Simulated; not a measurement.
# The cost of calculations on C5H4F2O2

C5H4F2O2 (SMILES O=C(O)C=CC(F)=CF) has 13 atoms, and is taken here as neutral and with spin multiplicity 1. A run at the CCSD(T)/def2-SVP level (146 basis functions) took 39 s, on 4 threads of an Arm Neoverse V2.

Neighbour distances include: C–F 1.32 to 1.33 Å, C–O 1.21 to 1.34 Å, C–C 1.34 to 1.48 Å, O–H 0.97 Å. Single points, run with an electronic-structure code. Each one ran with 4 threads of an Arm Neoverse V2.

| Method | Basis | Energy (hartree) | Correlation energy (hartree) | Wall time | Notes |
| --- | --- | --- | --- | --- | --- |
| MP2 | def2-TZVPP (335 functions) | −542.19594 | −1.72973 | 9.0 s | 9 frozen orbitals |
| CCSD(T) | def2-SVP (146 functions) | −541.26876 | −1.45136 | 39 s | 9 frozen orbitals |

No cost ratio is given, since the runs differ in settings.

Another geometry was used too. Neighbour distances include: C–F 1.33 to 1.35 Å, C–O 1.20 to 1.34 Å, C–C 1.34 to 1.47 Å, O–H 0.97 Å. Single point, run with an electronic-structure code. Settings: def2-SVP (146 functions); no search from other starts. r²SCAN-D4 took 1.5 s on 4 threads of an Arm Neoverse V2. Result: energy −542.36469 hartree.

The CCSD(T)/def2-SVP run was launched with `dft run input.yaml --threads 4 --pin off --max-ram 7830MiB --events-out events.jsonl --progress --plain --runs-dir runs`.

Each time is the wall time of a single run on a host shared with other jobs, which makes it rough. The program was a development build of December 2026, and later builds may differ in speed. Unless noted, its times include a search for a lower state from other starts. The results hold for the settings shown, and need not be converged.
